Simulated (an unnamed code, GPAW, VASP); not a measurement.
# The cost of calculations on MnO

The system is a crystal of composition MnO. A run at the B3LYP level (2 atoms, 5×5×5 k mesh) needed 40 s in the unnamed code, on one NVIDIA H100 GPU and 2 threads of an AMD EPYC 7R13 (Zen 3).

Cell: 2 atoms, space group Pm-3m, edges of 2.672 Å, angles of 90°, 9.54 Å³ per atom. Single points with forces and stress, run with the unnamed code. Settings: spin-polarised.

| Method | Basis | k mesh | Gap (eV) | Pressure (GPa) | Net moment (μB) | Wall time | Hardware | Notes |
| --- | --- | --- | --- | --- | --- | --- | --- | --- |
| PBE | all-electron LAPW | 10×10×10 | none | 5.6 | 4.19 | 49 s | 2 threads, Intel Xeon at 2.5 GHz (Skylake/Cascade Lake) |  |
| HF | PAW, 420 eV | 5×5×5 | 11.61 | 23.5 | 5.00 | 19 s | 2 threads, Arm Neoverse V1 |  |
| B3LYP | PAW, 420 eV | 5×5×5 | 2.14 | 22.5 | 5.00 | 40 s | 1 × NVIDIA H100 + 2 threads, AMD EPYC 7R13 (Zen 3) |  |
| HSE06 | PAW, 420 eV | 5×5×5 | 2.06 | 16.2 | 5.00 | 80 s | 2 threads, Arm Neoverse V1 | also bands on a path |
| PBE0 | PAW, 420 eV | 6×6×6 | 2.60 | 16.4 | 5.00 | 60 s | 2 threads, AMD EPYC (Zen 3) | also fields on a grid |

No ratio to PBE is drawn for B3LYP, HSE06 or PBE0, since the runs differ in hardware and settings.

The starting cell is the same as above. Relaxation of cell and atoms, run with VASP 6.6.1. Further output: populations. Settings: plane waves to 600 eV with PAW (Mn_pv, O); a 5×5×5 k mesh; spin-polarised. HSE06 result: relaxed volume 10.37 Å³/atom, gap 1.56 eV, net moment 5.00 μB.

The cell is the same as at the start above. Single points with stress, run with GPAW 26.7.0. Settings: plane waves to 800 eV with PAW; a 10×10×10 k mesh; spin-polarised.

| Method | Gap (eV) | Pressure (GPa) | Net moment (μB) |
| --- | --- | --- | --- |
| PBE | none | 5.3 | 4.07 |
| r²SCAN | – | 20.0 | 5.00 |

The r²SCAN run was launched with `OMP_NUM_THREADS=1 python run.py`.

Each time is the wall time of a single run on a host shared with other jobs, which makes it rough. Other jobs may have used the GPU too. The times of the unnamed code are those of a development build of December 2026. With spin, its times can include a search for a lower state. Gaps are read on the k mesh, which can miss the band edges. Some runs may not have reached the lowest state. Results belong to these settings; their convergence is not shown here.
